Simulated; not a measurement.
# Timings for Sn31HO64: PBE and r²SCAN

The system is a supercell of composition Sn31HO64. A run at the r²SCAN level (96 atoms, 1×1×1 k mesh) finished in 5.9 s, on one NVIDIA H100 GPU and 4 threads of an AMD EPYC 7R13 (Zen 3). Every run below took under ten seconds.

Cell: 96 atoms, edges of 11.626, 11.626 and 13.654 Å, angles of 54°, 54° and 71.9°, 12.58 Å³ per atom. Single points with forces, run with an electronic-structure code. Settings: a 1×1×1 k mesh; spin-polarised; total moment held. Hardware for each run: one NVIDIA H100 GPU and 4 threads of an AMD EPYC 7R13 (Zen 3).
- PBE (plane waves to 420 eV with PAW (an earlier set); started from an earlier run): 6.2 s; gap 0.04 eV, largest force 0.019 eV/Å, net moment 3.00 μB
- r²SCAN (plane waves to 500 eV with PAW (an earlier set)): 5.9 s; gap 0.15 eV, largest force 0.538 eV/Å, net moment 3.00 μB

No cost ratio is given, since the runs differ in settings.

Each time is the wall time of a single run on a host shared with other jobs, which makes it rough. Other jobs may have used the GPU too. The program was a development build of December 2026, and later builds may differ in speed. With spin, its times can include a search for a lower state. Gaps lie between the cell's highest filled and lowest empty level on the k mesh. Results belong to these settings; their convergence is not shown here.
